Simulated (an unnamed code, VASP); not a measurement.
# CmSe2 at 4 levels of theory: results, times and hardware

The system is a crystal of composition CmSe2. A run at the HSE06 level (3 atoms, 6×6×6 k mesh) took 3.1 min in the unnamed code, on 2 threads of an Arm Neoverse V1, building on an earlier run.

Cell: 3 atoms, space group Fm-3m, edges of 4.941 Å, angles of 60°, 28.43 Å³ per atom. Single points with forces, stress and populations, run with the unnamed code. Settings: plane waves to 420 eV with PAW. Each one ran with 2 threads of an Arm Neoverse V1.
- PBE+U (8×8×8 mesh; U = 4 eV on Cm; no spin polarisation): 10 s; gap 0.37 eV, pressure −4.9 GPa
- HSE06 (6×6×6 mesh; spin-polarised; started from an earlier run; also fields on a grid): 3.1 min; no gap, pressure −1.5 GPa, net moment 6.03 μB

No ratio is drawn from the two times, since the runs differ in settings.

Another cell: 3 atoms, space group Fm-3m, edges of 4.882 Å, angles of 60°, 27.43 Å³ per atom. Single points, computed with VASP 6.6.1. Settings: an 8×8×8 k mesh. Each one ran with 1 MPI rank on an AMD EPYC (Zen 5).
- PBE (plane waves to 500 eV with PAW (Cm, Se); no spin polarisation; also fields on a grid): no gap, pressure −5.6 GPa
- r²SCAN (plane waves to 800 eV with PAW (Cm, Se); spin-polarised; also populations): no gap, pressure −1.4 GPa

The HSE06 run was launched with `dft run input.yaml --threads 2 --pin off --max-ram 3072MiB --backend cpu --events-out ev --progress --plain --runs-dir out`.

Each time is the wall time of a single run on a host shared with other jobs, which makes it rough. The unnamed code was a development build of December 2026, and later builds may differ in speed. With spin, its times can include a search for a lower state. Gaps are read on the k mesh, which can miss the band edges. Some runs may not have reached the lowest state. Results belong to these settings; their convergence is not shown here.
